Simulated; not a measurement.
# Zn2Te at 8 levels of theory: results, times and hardware

Zn2Te has 3 atoms, and is taken here with a charge of +1 and with spin multiplicity 2. A run at the CCSD(T)/def2-TZVP level (146 basis functions) finished in 47 s, on 4 threads of an Arm Neoverse V2, building on an earlier run. Every run below took under a minute.

Neighbour distances: Zn–Te 2.56 Å. Single points, run with an electronic-structure code. Settings: def2-TZVP (146 functions); unrestricted; no search from other starts; core potential; started from an earlier run. Each run used 4 threads of an Arm Neoverse V2.

| Method | Energy (hartree) | Correlation energy (hartree) | Wall time | Notes |
| --- | --- | --- | --- | --- |
| PBE-D4 | −3826.04109 | – | 2.5 s |  |
| r²SCAN-D4 | −3826.64121 | – | 6.5 s |  |
| B3LYP-D4 | −3826.77002 | – | 3.9 s |  |
| HSE06-D4 | −3826.08550 | – | 4.1 s |  |
| ωB97M-V | −3826.33802 | – | 42 s |  |
| B2PLYP | −3825.78627 | – | 6.0 s | 22 frozen orbitals |
| RPA@PBE | −3823.87617 | −1.56232 | 4.7 s | 22 frozen orbitals |
| CCSD(T) | −3823.57457 | −1.17195 | 47 s | 22 frozen orbitals |

No ratio to PBE-D4 is drawn for the higher levels, because of different settings or a start from an earlier run. ⟨S²⟩ of the unrestricted determinant reaches 1.05, against 0.75 for a pure spin state.

The CCSD(T) run was launched with `dft run in.yaml --threads 4 --pin off --events-out ev --progress --plain --max-ram 3916MiB`.

Each time is the wall time of a single run on a shared host, where other jobs can slow it. The program was a development build of December 2026, and later builds may differ in speed. The results hold for the settings shown, and need not be converged.
